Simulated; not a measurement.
# CrS2 at 3 levels of theory: results, times and hardware

CrS2 has 3 atoms, and is taken here as neutral and with spin multiplicity 3, which need not be its ground state. A run at the PBE0-D4/def2-TZVPD level (140 basis functions) needed 4.4 s, on 4 threads of an Intel Xeon 6975P-C (Granite Rapids). Every run below took under ten seconds.

Neighbour distances: Cr–S 2.07 Å. Single points, computed with an electronic-structure code. Settings: def2-TZVPD (140 functions); unrestricted; no search from other starts. Each one ran with 4 threads of an Intel Xeon 6975P-C (Granite Rapids).
- PBE-D4 (started from an earlier run): 1.2 s; energy −1840.35453 hartree
- r²SCAN-D4 (started from an earlier run): 2.5 s; energy −1840.82840 hartree
- PBE0-D4: 4.4 s; energy −1840.39315 hartree

No ratio to PBE-D4 is drawn for r²SCAN-D4 or PBE0-D4, because of different settings or a start from an earlier run. ⟨S²⟩ of the unrestricted determinant reaches 3.06, against 2.00 for a pure spin state.

The PBE0-D4 run was launched with `dft run in.yaml --threads 4 --pin off --events-out ev --progress --plain --max-ram 3916MiB`.

Times are wall-clock times, each measured once on a host shared with other jobs, which makes it rough. The program was a development build of December 2026, and later builds may differ in speed. Results belong to these settings; their convergence is not shown here.
